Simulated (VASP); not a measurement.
Pd3NiAl4: results and run times by method

The system is a crystal of composition Pd3NiAl4. A run at the r²SCAN level (8 atoms, 10×10×6 k mesh) took 13 min in VASP, with 1 MPI rank on an Intel Xeon (Emerald Rapids).

Cell: 8 atoms, space group P4/mmm, edges of 4.277, 4.277 and 6.119 Å, angles of 90°, 13.99 Å³ per atom. Single points with forces and stress, run with VASP 6.6.1. Settings: a 10×10×6 k mesh; no spin polarisation.

Method  Basis                     Gap (eV)  Pressure (GPa)  Largest force (eV/Å)  Wall time  Hardware                                 Notes
PBE     PAW (Al, Ni, Pd), 520 eV  none      0.0             0.002                 13 min     1 MPI rank, AMD EPYC 7R13 (Zen 3)        also fields on a grid
r²SCAN  PAW (Al, Ni, Pd), 660 eV  none      −4.1            0.016                 13 min     1 MPI rank, Intel Xeon (Emerald Rapids)

No ratio is drawn from the two times, since the runs differ in hardware and settings. The time of r²SCAN includes a first step with PBE, which took 4.2 min.

Each step of the r²SCAN run was launched with:
    mpirun -np 1 vasp_std > vasp.out

Times are wall-clock times, each measured once on a host shared with other jobs, which makes it rough. The results hold for the settings shown, and need not be converged.
